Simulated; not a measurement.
# Timings for CH6FNOSi: BLYP, CCSD(T) and more

CH6FNOSi (SMILES N[SiH2]OCF) has 11 atoms, and is taken here as neutral and with spin multiplicity 1. A run at the CCSD(T)/def2-TZVPP level (250 basis functions) took 1.8 min, on 4 threads of an AMD EPYC 7B13 (Zen 3). Every run below took under five minutes.

Neighbour distances include: Si–O 1.67 Å, Si–N 1.70 Å, C–F 1.38 Å, C–O 1.37 Å. Single points, run with an electronic-structure code. Hardware for each run: 4 threads of an AMD EPYC 7B13 (Zen 3).

| Method | Basis | Energy (hartree) | Correlation energy (hartree) | HOMO–LUMO gap (eV) | Dipole (D) | Wall time | Notes |
| --- | --- | --- | --- | --- | --- | --- | --- |
| BLYP-D4 | def2-TZVPP (250 functions) | −561.17455 | – | 6.13 | – | 1.6 s |  |
| revPBE-D4 | def2-TZVPP (250 functions) | −561.08944 | – | 6.25 | – | 1.6 s |  |
| B97M-V | def2-TZVPP (250 functions) | −561.07928 | – | 6.85 | – | 6.0 s |  |
| r²SCAN-D4 | def2-TZVPP (250 functions) | −561.06589 | – | 7.14 | 2.44 | 3.4 s | also forces |
| BHLYP-D4 | def2-TZVPP (250 functions) | −561.10552 | – | 10.60 | – | 2.2 s |  |
| HSE06-D4 | def2-TZVPP (250 functions) | −560.79819 | – | 7.77 | – | 2.3 s |  |
| PBE0-D4 | def2-TZVPP (250 functions) | −560.81783 | – | 8.55 | – | 2.2 s |  |
| PBE-QIDH | def2-TZVPP (250 functions) | −560.69603 | – | – | – | 4.0 s | 9 frozen orbitals |
| MP2 | def2-QZVPP (478 functions) | −560.34355 | −1.07032 | – | – | 15 s | 9 frozen orbitals |
| RPA@PBE | def2-TZVPP (250 functions) | −560.77042 | −1.58399 | – | – | 3.8 s | 9 frozen orbitals |
| CCSD(T) | def2-TZVPP (250 functions) | −560.31021 | −1.05933 | – | – | 1.8 min | 9 frozen orbitals |

On like hardware and at like settings, PBE-QIDH/def2-TZVPP took about 2.5 times as long as BLYP-D4/def2-TZVPP, RPA@PBE/def2-TZVPP about 2.4 times and CCSD(T)/def2-TZVPP about 68 times. No ratio to BLYP-D4/def2-TZVPP is drawn for r²SCAN-D4/def2-TZVPP or MP2/def2-QZVPP, since the runs differ in settings.

The CCSD(T)/def2-TZVPP run was launched with `dft run in.yaml --threads 4 --pin off --events-out ev --progress --plain --max-ram 10444MiB`.

Times are wall-clock times, each measured once on a shared host, where other jobs can slow it. The program was a development build of December 2026, and later builds may differ in speed. Unless noted, its times include a search for a lower state from other starts. Results belong to these settings; their convergence is not shown here.
